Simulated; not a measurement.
# How long does r²SCAN take for C2HInLiO?

C2HInLiO (SMILES [LiH][O][C][C][In]) has 6 atoms, and is taken here as neutral and with spin multiplicity 2. A run at the r²SCAN-D4/def2-SVP level (82 basis functions) needed 11 s, on 1 thread of an Intel Xeon at 2.5 GHz (Skylake/Cascade Lake). Every run below took under a minute.

Neighbour distances include: In–C 2.26 Å, C–O 1.21 Å, C–C 1.26 Å, Li–O 1.74 Å. Single points, run with an electronic-structure code. Settings: unrestricted. Hardware for each run: 1 thread of an Intel Xeon at 2.5 GHz (Skylake/Cascade Lake).
- r²SCAN-D4 (def2-SVP, 82 functions; no search from other starts; core potential): 11 s; energy −349.46073 hartree
- HF (STO-3G, 48 functions): 14 s; energy −5839.33982 hartree

No cost ratio is given, since the runs differ in settings. ⟨S²⟩ of the unrestricted determinant reaches 1.03, against 0.75 for a pure spin state.

The r²SCAN-D4/def2-SVP run was launched with `dft run input.yaml --threads 1 --pin off --max-ram 2610MiB --events-out events.jsonl --progress --plain --runs-dir runs`.

Times are wall-clock times, each measured once on a host shared with other jobs, which makes it rough. The program was a development build of December 2026, and later builds may differ in speed. Unless noted, its times include a search for a lower state from other starts. The results hold for the settings shown, and need not be converged.
